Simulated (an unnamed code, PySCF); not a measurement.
C3H7Ga: results and run times by method

C3H7Ga (SMILES C=[C](C)[GaH2]) has 11 atoms, and is taken here as neutral and with spin multiplicity 1. A run at the MP2/def2-QZVPP level (470 basis functions) finished in 19 s in the unnamed code, on 4 threads of an Arm Neoverse V2.

Neighbour distances: Ga–C 2.02 Å, C–C 1.33 to 1.50 Å, Ga–H 1.58 to 1.59 Å, C–H 1.08 to 1.09 Å. TDDFT calculation with polarisability, run with PySCF 2.14.0 (with in-house routines). Settings: def2-SVPD (154 functions); density fitting; PBE0 (6 singlets and 2 triplets). Result: lowest singlet excitation 4.56 eV, HOMO–LUMO gap 5.96 eV.

Another geometry was used too. Neighbour distances: Ga–C 2.02 Å, C–C 1.33 to 1.50 Å, Ga–H 1.59 Å, C–H 1.08 to 1.09 Å. Single point, computed with the unnamed code. Settings: def2-QZVPP (470 functions). MP2 (12 frozen orbitals) took 19 s on 4 threads of an Arm Neoverse V2. Result: energy −2041.98717 hartree, correlation energy −1.01221 hartree.

The MP2/def2-QZVPP run was launched with:
    dft run input.yaml --threads 4 --pin off --max-ram 10800MiB --backend cpu --events-out ev --progress --plain --runs-dir out

Each time is the wall time of a single run on a host shared with other jobs, which makes it rough. The unnamed code was a development build of December 2026, and later builds may differ in speed. Unless noted, its times include a search for a lower state from other starts. Results belong to these settings; their convergence is not shown here.
